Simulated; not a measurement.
# CH2CuFO2: results and run times by method

CH2CuFO2 has 7 atoms, and is taken here as neutral and with spin multiplicity 1. A run at the r²SCAN-D4/def2-SVP level (97 basis functions) took 3.9 s, on 1 thread of an Arm Neoverse V1. Every run below took under ten seconds.

Neighbour distances include: Cu–O 1.88 to 2.20 Å, Cu–C 2.45 Å, C–F 1.42 Å, C–O 1.29 to 1.44 Å. Single points, run with an electronic-structure code. Each one ran with 1 thread of an Arm Neoverse V1.
- r²SCAN-D4 (def2-SVP, 97 functions; no search from other starts): 3.9 s; energy −1929.50588 hartree
- HF (STO-3G, 40 functions): 2.8 s; energy −1904.63851 hartree

No ratio is drawn from the two times, since the runs differ in settings.

The r²SCAN-D4/def2-SVP run was launched with `dft run input.yaml --threads 1 --pin off --max-ram 2610MiB --events-out events.jsonl --progress --plain --runs-dir runs`.

Times are wall-clock times, each measured once on a shared host, where other jobs can slow it. The times of the program are those of a development build of December 2026. Unless noted, its times include a search for a lower state from other starts. The results hold for the settings shown, and need not be converged.
